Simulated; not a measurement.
# CdGeP2: results and run times by method

The system is a crystal of composition CdGeP2. A run at the HSE06 level (8 atoms, 4×4×2 k mesh) needed 85 s, on one NVIDIA H100 GPU and 2 threads of an AMD EPYC 7R13 (Zen 3).

Cell: 8 atoms, space group P-4m2, edges of 3.951, 3.951 and 11.745 Å, angles of 90°, 22.91 Å³ per atom. Single points with forces, stress and bands on a path, computed with an electronic-structure code. Settings: no spin polarisation.
- PBE (plane waves to 420 eV with PAW; 6×6×2 mesh; also fields on a grid): 21 s on 2 threads of an AMD EPYC 7R13 (Zen 3); no gap, pressure 1.9 GPa, largest force 0.154 eV/Å
- r²SCAN (plane waves to 500 eV with PAW; 6×6×2 mesh; also fields on a grid): 16 s on 2 threads of an AMD EPYC 7R13 (Zen 3); no gap, pressure 0.0 GPa, largest force 0.003 eV/Å
- HSE06 (plane waves to 420 eV with PAW; 4×4×2 mesh): 85 s on one NVIDIA H100 GPU and 2 threads of an AMD EPYC 7R13 (Zen 3); no gap, pressure 0.1 GPa, largest force 0.167 eV/Å

No ratio to PBE is drawn for r²SCAN or HSE06, since the runs differ in hardware or settings.

Starting cell: 4 atoms, space group P-4m2, edges of 3.947, 3.947 and 5.960 Å, angles of 90°, 23.21 Å³ per atom. Relaxations of cell and atoms, run with an electronic-structure code. Settings: a 6×6×4 k mesh; no spin polarisation. Each one ran with 2 threads of an Arm Neoverse N1.
- LDA (plane waves to 420 eV with PAW): 26 s; relaxed volume 21.64 Å³/atom, no gap
- r²SCAN (plane waves to 500 eV with PAW): 60 s; relaxed volume 22.50 Å³/atom, gap 0.02 eV

No ratio is drawn from the two times, since the runs differ in settings.

Starting cell: 4 atoms, space group P-4m2, edges of 3.891, 3.891 and 5.943 Å, angles of 90°, 22.50 Å³ per atom. Relaxation of cell and atoms, run with an electronic-structure code. Settings: plane waves to 420 eV with PAW; a 4×4×4 k mesh; no spin polarisation. HSE06 took 3.9 min on 2 threads of an Arm Neoverse N1. Result: relaxed volume 22.55 Å³/atom, gap 0.47 eV.

The HSE06 (relaxation) run was launched with `dft run input.yaml --threads 2 --pin off --max-ram 2211MiB --backend cpu --events-out ev --progress --plain --runs-dir out`.

Times are wall-clock times, each measured once on a shared host, where other jobs can slow it. Other jobs may have used the GPU too. The program was a development build of December 2026, and later builds may differ in speed. Gaps are read on the k mesh, which can miss the band edges. Results belong to these settings; their convergence is not shown here.
